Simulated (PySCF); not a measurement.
# How long does M06-L take for CeBr2?

CeBr2 has 3 atoms, and is taken here as neutral and with spin multiplicity 1. A run at the M06-L level (95 basis functions) finished in 5.8 s in PySCF, on 2 threads of an Arm Neoverse V1, building on an earlier run.

Neighbour distances: Ce–Br 2.86 Å. Single points with forces, computed with PySCF 2.14.0. Settings: Ce lcecp-0-SVP with ECP48, Br def2-SVP (95 functions); density fitting; 2 f electrons in the core, outside the multiplicity; started from an earlier run. Hardware for each run: 2 threads of an Arm Neoverse V1.

| Method | Energy (hartree) | HOMO–LUMO gap (eV) | Dipole (D) | Wall time |
| --- | --- | --- | --- | --- |
| PBE | −5173.76370 | 3.32 | 5.55 | 4.4 s |
| M06-L | −5174.33863 | 4.19 | 5.97 | 5.8 s |

No ratio is drawn from the two times, because of a start from an earlier run.

The M06-L run was launched with `OMP_NUM_THREADS=2 python run.py`.

Each time is the wall time of a single run on a shared host, where other jobs can slow it. The results hold for the settings shown, and need not be converged.
